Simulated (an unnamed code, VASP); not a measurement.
# The cost of calculations on Cd2SnS4

The system is a crystal of composition Cd2SnS4. A relaxation of cell and atoms at the r²SCAN+rVV10 level (7 atoms, 4×6×4 k mesh) took 2.8 min in the unnamed code, on 4 threads of an Arm Neoverse V1.

Starting cell: 7 atoms, space group Pm, edges of 6.459, 3.932 and 6.977 Å, angles of 90°, 91.5° and 90°, 25.30 Å³ per atom. Relaxation of cell and atoms, run with the unnamed code. Further output: fields on a grid. Settings: plane waves to 500 eV with PAW; a 4×6×4 k mesh; no spin polarisation. r²SCAN+rVV10 took 2.8 min on 4 threads of an Arm Neoverse V1. Result: relaxed volume 25.64 Å³/atom, no gap.

The cell is the same as at the start above. Single point with forces and stress, run with VASP 6.6.1. Settings: plane waves to 500 eV with PAW (Cd, S, Sn_d); a 4×6×4 k mesh; no spin polarisation; PBEsol. Result: no gap, pressure 0.1 GPa, largest force 0.071 eV/Å.

The r²SCAN+rVV10 run was launched with `dft run input.yaml --threads 4 --pin off --max-ram 4608MiB --backend cpu --events-out ev --progress --plain --runs-dir out`.

Each time is the wall time of a single run on a shared host, where other jobs can slow it. The unnamed code was a development build of December 2026, and later builds may differ in speed. Results belong to these settings; their convergence is not shown here.
